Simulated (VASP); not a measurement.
# The cost of calculations on Zr3Cd

The system is a crystal of composition Zr3Cd. A relaxation of cell and atoms at the r²SCAN level (4 atoms, 11×11×11 k mesh) finished in 16 min in VASP, with 1 MPI rank on an Intel Xeon.

Starting cell: 4 atoms, space group Pm-3m, edges of 4.455 Å, angles of 90°, 22.11 Å³ per atom. Relaxations of cell and atoms, run with VASP 6.6.1. Settings: plane waves to 600 eV with PAW (Cd, Zr_sv); no spin polarisation.
- PBE (10×10×10 mesh): 3.9 min with 1 MPI rank on an Intel Xeon Platinum 8259CL (Cascade Lake); relaxed volume 22.19 Å³/atom, no gap
- r²SCAN (11×11×11 mesh): 16 min with 1 MPI rank on an Intel Xeon; relaxed volume 22.08 Å³/atom, no gap

No ratio is drawn from the two times, since the runs differ in hardware and settings. The time of r²SCAN includes a first step with PBE, which took 96 s.

Each step of the r²SCAN run was launched with `mpirun -np 1 vasp_std > vasp.out`.

Times are wall-clock times, each measured once on a shared host, where other jobs can slow it. The results hold for the settings shown, and need not be converged.
